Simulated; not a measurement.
# CH6BFO2Si at 8 levels of theory: results, times and hardware

CH6BFO2Si (SMILES FCOBO[SiH3]) has 12 atoms, and is taken here as neutral and with spin multiplicity 1. A run at the CCSD(T)/def2-TZVPP level (281 basis functions) finished in 5.8 min, on 4 threads of an Arm Neoverse V1. Every run below took under ten minutes.

Neighbour distances include: Si–O 1.66 Å, C–F 1.37 Å, C–O 1.38 Å, B–O 1.35 to 1.37 Å. Single points, computed with an electronic-structure code. Each run used 4 threads of an Arm Neoverse V1.

| Method | Basis | Energy (hartree) | Correlation energy (hartree) | HOMO–LUMO gap (eV) | Dipole (D) | Wall time | Notes |
| --- | --- | --- | --- | --- | --- | --- | --- |
| PBE-D4 | def2-TZVPP (281 functions) | −606.11555 | – | 6.77 | 1.38 | 3.0 s | also forces |
| r²SCAN-D4 | def2-TZVPP (281 functions) | −606.43606 | – | 7.53 | 1.44 | 6.0 s | also forces |
| B3LYP-D4 | def2-TZVPP (281 functions) | −606.66412 | – | 8.84 | 1.50 | 6.0 s | also forces |
| PBE0-D4 | def2-TZVPP (281 functions) | −606.15786 | – | 9.31 | – | 3.6 s |  |
| ωB97X-V | def2-TZVPP (281 functions) | −606.47227 | – | 13.84 | – | 9.5 s |  |
| B2PLYP | def2-TZVPP (281 functions) | −606.28907 | – | – | – | 6.5 s | 10 frozen orbitals |
| MP2 | def2-QZVPP (535 functions) | −605.64850 | −1.19192 | – | – | 29 s | 10 frozen orbitals |
| CCSD(T) | def2-TZVPP (281 functions) | −605.61397 | −1.18168 | – | – | 5.8 min | 10 frozen orbitals |

At the same numerical settings on the same kind of machine, r²SCAN-D4/def2-TZVPP took about 2.0 times as long as PBE-D4/def2-TZVPP, and B3LYP-D4/def2-TZVPP about 2.0 times. No ratio to PBE-D4/def2-TZVPP is drawn for the other higher levels, since the runs differ in settings.

The CCSD(T)/def2-TZVPP run was launched with `dft run in.yaml --threads 4 --pin off --events-out ev --progress --plain --max-ram 10444MiB`.

Times are wall-clock times, each measured once on a host shared with other jobs, which makes it rough. The program was a development build of December 2026, and later builds may differ in speed. Unless noted, its times include a search for a lower state from other starts. Results belong to these settings; their convergence is not shown here.
